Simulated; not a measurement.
# The cost of calculations on CaI2

The system is a crystal of composition CaI2. A run at the r²SCAN level (6 atoms, 4×4×6 k mesh) finished in 27 s, on 2 threads of an Arm Neoverse V2.

Cell: 6 atoms, space group P4_2/mnm, edges of 7.427, 7.427 and 4.656 Å, angles of 90°, 42.80 Å³ per atom. Single points with forces, stress and bands on a path, run with an electronic-structure code. Settings: a 4×4×6 k mesh; no spin polarisation. Hardware for each run: 2 threads of an Arm Neoverse V2.
- PBE (plane waves to 420 eV with PAW): 12 s; gap 3.33 eV, pressure 0.4 GPa, largest force 0.017 eV/Å
- r²SCAN (plane waves to 500 eV with PAW): 27 s; gap 3.81 eV, pressure 0.0 GPa, largest force 0.001 eV/Å

No cost ratio is given, since the runs differ in settings.

The r²SCAN run was launched with `dft run input.yaml --threads 2 --pin off --max-ram 3686MiB --backend cpu --events-out ev --progress --plain --runs-dir out`.

Times are wall-clock times, each measured once on a host shared with other jobs, which makes it rough. The program was a development build of December 2026, and later builds may differ in speed. Gaps are read on the k mesh, which can miss the band edges. Results belong to these settings; their convergence is not shown here.
